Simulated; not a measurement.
# C2H3: results and run times by method

C2H3 has 5 atoms, and is taken here with a charge of +1 and with spin multiplicity 1. A run at the CCSD(T)/def2-TZVPP level (104 basis functions) took 2.9 s, on 1 thread of an Arm Neoverse V1. Every run below took under ten seconds.

Neighbour distances: C–C 1.22 Å, C–H 1.08 to 1.28 Å. Single points, computed with an electronic-structure code. Each run used 1 thread of an Arm Neoverse V1.

| Method | Basis | Energy (hartree) | Correlation energy (hartree) | HOMO–LUMO gap (eV) | Wall time | Notes |
| --- | --- | --- | --- | --- | --- | --- |
| PBE0 | def2-TZVPD (101 functions) | −77.51247 | – | 9.28 | 1.5 s | also forces |
| CCSD(T) | def2-TZVPP (104 functions) | −77.44133 | −0.32880 | – | 2.9 s | 2 frozen orbitals |

No ratio is drawn from the two times, since the runs differ in settings.

Another geometry was used too. Neighbour distances: C–C 1.23 Å, C–H 1.07 to 1.31 Å. Single point, computed with an electronic-structure code. Settings: def2-SVP (43 functions); no search from other starts. r²SCAN-D4 took 0.76 s on 1 thread of an Arm Neoverse V1. Result: energy −77.46662 hartree.

The CCSD(T)/def2-TZVPP run was launched with `dft run input.yaml --threads 1 --pin off --max-ram 2610MiB --events-out events.jsonl --progress --plain --runs-dir runs`.

Times are wall-clock times, each measured once on a host shared with other jobs, which makes it rough. The program was a development build of December 2026, and later builds may differ in speed. Unless noted, its times include a search for a lower state from other starts. The results hold for the settings shown, and need not be converged.
